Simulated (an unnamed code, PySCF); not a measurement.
# How long does CCSD(T) take for C2H5O2?

C2H5O2 (SMILES CC([O-])O) has 9 atoms, and is taken here with a charge of −1 and with spin multiplicity 1. A run at the CCSD(T)/def2-SVPD level (126 basis functions) needed 14 s in the unnamed code, on 2 threads of an Arm Neoverse V2.

Neighbour distances: C–O 1.31 to 1.52 Å, C–C 1.55 Å, O–H 0.97 Å, C–H 1.10 to 1.13 Å. Single points, run with the unnamed code. Hardware for each run: 2 threads of an Arm Neoverse V2.
- PBE0 (def2-TZVPD, 199 functions; also forces): 3.0 s; energy −229.51817 hartree, HOMO–LUMO gap 4.49 eV
- MP2 (def2-TZVPPD, 239 functions; 4 frozen orbitals): 3.6 s; energy −229.30096 hartree, correlation energy −0.85976 hartree
- CCSD(T) (def2-SVPD, 126 functions; 4 frozen orbitals): 14 s; energy −228.95402 hartree, correlation energy −0.76819 hartree

No ratio to PBE0/def2-TZVPD is drawn for MP2/def2-TZVPPD or CCSD(T)/def2-SVPD, since the runs differ in settings.

Another geometry was used too. Neighbour distances: C–O 1.30 to 1.49 Å, C–C 1.54 Å, O–H 0.97 Å, C–H 1.10 to 1.14 Å. Single points, run with PySCF 2.14.0 (with in-house routines). Settings: ma-def2-TZVP (170 functions); density fitting. Each one ran with 1 thread of an Arm Neoverse V1.
- PBE-D3(BJ): energy −229.52188 hartree, HOMO–LUMO gap 2.29 eV
- TPSS-D3(BJ): energy −229.81201 hartree, HOMO–LUMO gap 2.38 eV
- BHandHLYP: energy −229.64137 hartree, HOMO–LUMO gap 5.59 eV

The highest filled level lies above zero in at least one run, where the extra charge is then held only by the finite basis.

The CCSD(T)/def2-SVPD run was launched with `dft run input.yaml --threads 2 --pin off --max-ram 4350MiB --events-out events.jsonl --progress --plain --runs-dir runs`.

Times are wall-clock times, each measured once on a shared host, where other jobs can slow it. The times of the unnamed code are those of a development build of December 2026. Unless noted, its times include a search for a lower state from other starts. The results hold for the settings shown, and need not be converged.
